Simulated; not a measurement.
# What PBE and CCSD(T) cost for Te4

Te4 has 4 atoms, and is taken here as neutral and with spin multiplicity 1. A run at the CCSD(T)/def2-SVP level (104 basis functions) took 8.5 s, on 4 threads of an Arm Neoverse N1, building on an earlier run. Every run below took under a minute.

Neighbour distances: Te–Te 2.81 Å. Single points, computed with an electronic-structure code. Settings: no search from other starts; core potential; started from an earlier run. Each one ran with 4 threads of an Arm Neoverse N1.

| Method | Basis | Energy (hartree) | Correlation energy (hartree) | HOMO–LUMO gap (eV) | Wall time | Notes |
| --- | --- | --- | --- | --- | --- | --- |
| PBE-D4 | def2-TZVP (200 functions) | −1072.18806 | – | 0.89 | 3.4 s |  |
| B97M-V | def2-TZVP (200 functions) | −1072.13870 | – | 1.33 | 16 s |  |
| r²SCAN-D4 | def2-TZVP (200 functions) | −1072.61201 | – | 1.13 | 8.5 s |  |
| PBE0-D4 | def2-TZVP (200 functions) | −1072.24767 | – | 2.51 | 12 s | also forces |
| B2PLYP | def2-TZVP (200 functions) | −1071.48506 | – | – | 14 s | 16 frozen orbitals |
| MP2 | def2-TZVP (200 functions) | −1069.91802 | −1.82984 | – | 10 s | 16 frozen orbitals |
| RPA@PBE | def2-TZVP (200 functions) | −1070.31542 | −2.28310 | – | 15 s | 16 frozen orbitals |
| CCSD(T) | def2-SVP (104 functions) | −1068.54664 | −0.50533 | – | 8.5 s | 16 frozen orbitals |

No ratio to PBE-D4/def2-TZVP is drawn for the higher levels, because of different settings or a start from an earlier run.

The CCSD(T)/def2-SVP run was launched with `dft run in.yaml --threads 4 --pin off --events-out ev --progress --plain --max-ram 8704MiB`.

Each time is the wall time of a single run on a shared host, where other jobs can slow it. The times of the program are those of a development build of December 2026. Results belong to these settings; their convergence is not shown here.
